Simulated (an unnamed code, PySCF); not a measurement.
C4H4OSe: results and run times by method

C4H4OSe (SMILES Oc1ccc[se]1) has 10 atoms, and is taken here as neutral and with spin multiplicity 1.

Neighbour distances include: C–Se 1.86 to 1.88 Å, C–O 1.35 Å, C–C 1.35 to 1.42 Å, O–H 0.96 Å. Single points with forces, computed with PySCF 2.14.0. Each run used 1 thread of an Intel Xeon at 2.7 GHz.

Method  Basis                     Energy (hartree)  HOMO–LUMO gap (eV)  Dipole (D)  Wall time  Notes
PBE     def2-SVP (122 functions)  −2630.48294       3.92                1.21        1.7 min
HF      def2-SVP (122 functions)  −2627.99066       11.88               0.98        41 s
B3LYP   6-31G* (118 functions)    −2631.30642       5.26                0.91        97 s       Cartesian functions
PBE0    def2-SVP (122 functions)  −2630.56981       5.98                1.11        1.8 min

No ratio to PBE/def2-SVP is drawn for B3LYP/6-31G* or PBE0/def2-SVP, because of different settings or possibly different loads on the hosts.

Another geometry was used too. Neighbour distances include: C–Se 1.88 to 1.89 Å, C–O 1.35 Å, C–C 1.36 to 1.44 Å, O–H 0.97 Å. Single points, run with the unnamed code. Each run used 2 threads of an AMD EPYC 9R45 (Zen 5).

Method   Basis                       Energy (hartree)  Correlation energy (hartree)  Notes
MP2      def2-TZVPP (259 functions)  −2629.70009       −1.14545                      14 frozen orbitals
CCSD(T)  def2-SVP (122 functions)    −2628.99675       −1.00488                      14 frozen orbitals

The CCSD(T)/def2-SVP run was launched with:
    dft run input.yaml --threads 2 --pin off --max-ram 4350MiB --events-out events.jsonl --progress --plain --runs-dir runs

Each time is the wall time of a single run on a host shared with other jobs, which makes it rough. The results hold for the settings shown, and need not be converged.
